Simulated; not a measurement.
# CBrCl2: results and run times by method

CBrCl2 (SMILES Cl[C](Cl)Br) has 4 atoms, and is taken here as neutral and with spin multiplicity 2. A run at the CCSD(T)/def2-TZVPP level (163 basis functions) finished in 2.1 min, on 4 threads of an Arm Neoverse V1. Every run below took under five minutes.

Neighbour distances: C–Br 1.87 Å, C–Cl 1.70 Å. Single points, computed with an electronic-structure code. Settings: unrestricted. Hardware for each run: 4 threads of an Arm Neoverse V1.

| Method | Basis | Energy (hartree) | Correlation energy (hartree) | Dipole (D) | Wall time | Notes |
| --- | --- | --- | --- | --- | --- | --- |
| LDA | def2-TZVPP (163 functions) | −3525.77132 | – | – | 1.0 s |  |
| BLYP-D4 | def2-TZVPP (163 functions) | −3532.66036 | – | – | 1.9 s |  |
| B97M-V | def2-TZVPP (163 functions) | −3531.93526 | – | – | 9.0 s |  |
| r²SCAN-D4 | def2-TZVPP (163 functions) | −3532.54675 | – | 0.14 | 5.5 s | also forces |
| HSE06-D4 | def2-TZVPP (163 functions) | −3531.98810 | – | – | 3.7 s |  |
| LC-ωPBE | def2-TZVPP (163 functions) | −3532.00210 | – | – | 2.6 s |  |
| PBE0-D4 | def2-TZVPP (163 functions) | −3532.00100 | – | – | 3.6 s |  |
| PBE-QIDH | def2-TZVPP (163 functions) | −3531.50903 | – | – | 4.9 s | 20 frozen orbitals |
| MP2 | def2-QZVPP (286 functions) | −3530.49333 | −1.15751 | – | 12 s | 20 frozen orbitals |
| RPA@PBE | def2-TZVPP (163 functions) | −3530.45098 | −1.24988 | – | 3.2 s | 20 frozen orbitals |
| CCSD(T) | def2-TZVPP (163 functions) | −3530.12335 | −0.86427 | – | 2.1 min | 20 frozen orbitals |

No ratio to LDA/def2-TZVPP is drawn for the higher levels, because of different settings or searches for a lower state.

The CCSD(T)/def2-TZVPP run was launched with `dft run in.yaml --threads 4 --pin off --events-out ev --progress --plain --max-ram 10444MiB`.

Each time is the wall time of a single run on a shared host, where other jobs can slow it. The program was a development build of December 2026, and later builds may differ in speed. Unless noted, its times include a search for a lower state from other starts. The results hold for the settings shown, and need not be converged.
